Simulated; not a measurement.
# How long does CCSD(T) take for GeH2F?

GeH2F has 4 atoms, and is taken here with a charge of +1 and with spin multiplicity 1. A run at the CCSD(T)/def2-QZVPP level (206 basis functions) needed 39 s, on 1 thread of an Arm Neoverse V1.

Neighbour distances: Ge–F 1.75 Å, Ge–H 1.55 Å. Single points, computed with an electronic-structure code.

| Method | Basis | Energy (hartree) | Correlation energy (hartree) | HOMO–LUMO gap (eV) | Wall time | Hardware | Notes |
| --- | --- | --- | --- | --- | --- | --- | --- |
| PBE | cc-pVDZ (51 functions) | −2177.24810 | – | 2.77 | 0.60 s | 1 thread, Arm Neoverse V2 |  |
| revPBE | cc-pVDZ (51 functions) | −2177.47087 | – | – | 0.60 s | 1 thread, Arm Neoverse V2 |  |
| r²SCAN | cc-pVDZ (51 functions) | −2177.60070 | – | – | 1.9 s | 1 thread, Arm Neoverse V2 | also forces |
| HF | STO-3G (25 functions) | −2150.66943 | – | 12.57 | 0.12 s | 1 thread, Arm Neoverse V2 |  |
| B3LYP | cc-pVDZ (51 functions) | −2177.70322 | – | – | 0.99 s | 1 thread, Arm Neoverse V2 |  |
| PBE0 | cc-pVDZ (51 functions) | −2177.29619 | – | 5.18 | 1.3 s | 1 thread, Arm Neoverse V2 | also forces |
| r²SCAN0 | cc-pVDZ (51 functions) | −2177.56392 | – | – | 2.0 s | 1 thread, Arm Neoverse V2 |  |
| B2PLYP | cc-pVDZ (51 functions) | −2177.16854 | – | – | 1.6 s | 1 thread, Arm Neoverse V2 | 15 frozen orbitals |
| RPA@PBE | cc-pVDZ (51 functions) | −2176.01480 | −0.45986 | – | 1.3 s | 1 thread, Arm Neoverse V2 | 15 frozen orbitals |
| CCSD(T) | cc-pVDZ (51 functions) | −2175.92624 | −0.32978 | – | 1.5 s | 1 thread, Arm Neoverse V2 | no frozen orbitals; no search from other starts |
| CCSD(T) | def2-QZVPP (206 functions) | −2176.13611 | −0.41023 | – | 39 s | 1 thread, Arm Neoverse V1 | 15 frozen orbitals |
| BCCD(T) | cc-pVDZ (51 functions) | −2175.89722 | −0.30077 | – | 0.78 s | 1 thread, Arm Neoverse V2 | 15 frozen orbitals |
| CCSDT(Q) | cc-pVDZ (51 functions) | −2175.89863 | −0.30216 | – | 5.5 s | 1 thread, Arm Neoverse V2 | 15 frozen orbitals |

At the same numerical settings on the same kind of machine, B2PLYP/cc-pVDZ took about 0.80 times as long as r²SCAN0/cc-pVDZ, RPA@PBE/cc-pVDZ about 0.67 times and CCSDT(Q)/cc-pVDZ about 2.8 times. A ratio under one can come from fewer iterations or a quieter host. No ratio to r²SCAN0/cc-pVDZ is drawn for CCSD(T)/cc-pVDZ, CCSD(T)/def2-QZVPP or BCCD(T)/cc-pVDZ, because of different hardware or settings or a very short run.

Neighbour distances at the start: Ge–F 1.70 Å, Ge–H 1.54 Å. Geometry optimisations, computed with an electronic-structure code. Settings: def2-TZVP (91 functions).

| Method | Energy (hartree) | Correlation energy (hartree) | Wall time | Hardware |
| --- | --- | --- | --- | --- |
| PBE0-D4 | −2177.41326 | – | 9.1 s | 1 thread, Arm Neoverse V2 |
| MP2 | −2176.19915 | −0.47373 | 24 s | 1 thread, Arm Neoverse N1 |

No ratio is drawn from the two times, since the runs differ in hardware.

The CCSD(T)/def2-QZVPP run was launched with `dft run in.yaml --threads 1 --pin off --events-out ev --progress --plain --max-ram 2393MiB`.

Times are wall-clock times, each measured once on a shared host, where other jobs can slow it. The times of the program are those of a development build of December 2026. Unless noted, its times include a search for a lower state from other starts. Results belong to these settings; their convergence is not shown here.
